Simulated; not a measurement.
Timings for GaAlSbNH4: HF and r²SCAN

GaAlSbNH4 has 8 atoms, and is taken here as neutral and with spin multiplicity 1. A run at the r²SCAN-D4/def2-SVP level (110 basis functions) finished in 2.6 s, on 2 threads of an Arm Neoverse V2. Every run below took under ten seconds.

Neighbour distances include: Al–Sb 2.76 Å, Sb–N 1.95 Å, Ga–N 2.00 Å, Al–H 1.57 to 1.61 Å. Single points, run with an electronic-structure code. Each run used 2 threads of an Arm Neoverse V2.

Method     Basis                     Energy (hartree)  HOMO–LUMO gap (eV)  Wall time  Notes
r²SCAN-D4  def2-SVP (110 functions)  −2464.32039       0.82                2.6 s      no search from other starts; core potential
HF         STO-3G (63 functions)     −8447.23248       –                   4.2 s

No ratio is drawn from the two times, since the runs differ in settings.

The r²SCAN-D4/def2-SVP run was launched with:
    dft run input.yaml --threads 2 --pin off --max-ram 4350MiB --events-out events.jsonl --progress --plain --runs-dir runs

Each time is the wall time of a single run on a host shared with other jobs, which makes it rough. The program was a development build of December 2026, and later builds may differ in speed. Unless noted, its times include a search for a lower state from other starts. Results belong to these settings; their convergence is not shown here.
